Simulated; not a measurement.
# How long does r²SCAN take for Li2ZnSiS4?

The system is a crystal of composition Li2ZnSiS4. A relaxation of cell and atoms at the r²SCAN+rVV10 level (8 atoms, 6×6×6 k mesh) needed 63 s, on 4 threads of an Arm Neoverse V1. Every run below took under five minutes.

Starting cell: 8 atoms, space group I-42m, edges of 6.702 Å, angles of 134.6°, 134.6° and 66.1°, 18.78 Å³ per atom. Relaxation of cell and atoms, computed with an electronic-structure code. Settings: plane waves to 500 eV with PAW; a 6×6×6 k mesh; no spin polarisation. r²SCAN+rVV10 took 63 s on 4 threads of an Arm Neoverse V1. Result: relaxed volume 18.84 Å³/atom, gap 3.25 eV.

Starting cell: 8 atoms, space group P1, edges of 6.721, 6.577 and 6.726 Å, angles of 134.4°, 134.9° and 66.1°, 18.53 Å³ per atom. Relaxation of cell and atoms, computed with an electronic-structure code. Further output: fields on a grid. Settings: plane waves to 420 eV with PAW; a 6×6×6 k mesh; no spin polarisation. PBEsol took 2.2 min on 4 threads of an Arm Neoverse V1. Result: relaxed volume 18.79 Å³/atom, gap 2.66 eV.

The r²SCAN+rVV10 run was launched with `dft run input.yaml --threads 4 --pin off --max-ram 4608MiB --backend cpu --events-out ev --progress --plain --runs-dir out`.

Times are wall-clock times, each measured once on a shared host, where other jobs can slow it. The times of the program are those of a development build of December 2026. Gaps are read on the k mesh, which can miss the band edges. Results belong to these settings; their convergence is not shown here.
